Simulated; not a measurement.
# What r²SCAN and CCSD(T) cost for Si2H3F2

Si2H3F2 has 7 atoms, and is taken here with a charge of +1 and with spin multiplicity 1. A run at the CCSD(T)/def2-TZVP level (154 basis functions) needed 89 s, on 1 thread of an AMD EPYC (Zen 3). Every run below took under five minutes.

Neighbour distances: Si–F 1.62 to 1.89 Å, Si–H 1.49 Å. Single points, computed with an electronic-structure code. Each one ran with 1 thread of an AMD EPYC (Zen 3).

| Method | Basis | Energy (hartree) | Correlation energy (hartree) | HOMO–LUMO gap (eV) | Wall time | Notes |
| --- | --- | --- | --- | --- | --- | --- |
| PBE0 | def2-TZVPD (193 functions) | −779.93605 | – | 6.80 | 19 s | also forces |
| CCSD(T) | def2-TZVP (154 functions) | −779.18069 | −0.75443 | – | 89 s | 12 frozen orbitals |

No cost ratio is given, since the runs differ in settings.

Another geometry was used too. Neighbour distances: Si–F 1.59 to 2.04 Å, Si–H 1.45 to 1.46 Å. Single point, run with an electronic-structure code. Settings: def2-SVP (79 functions); no search from other starts. r²SCAN-D4 took 3.9 s on 1 thread of an AMD EPYC (Zen 3). Result: energy −779.76280 hartree, HOMO–LUMO gap 4.99 eV.

The CCSD(T)/def2-TZVP run was launched with `dft run input.yaml --threads 1 --pin off --max-ram 2610MiB --events-out events.jsonl --progress --plain --runs-dir runs`.

Each time is the wall time of a single run on a host shared with other jobs, which makes it rough. The program was a development build of December 2026, and later builds may differ in speed. Unless noted, its times include a search for a lower state from other starts. The results hold for the settings shown, and need not be converged.
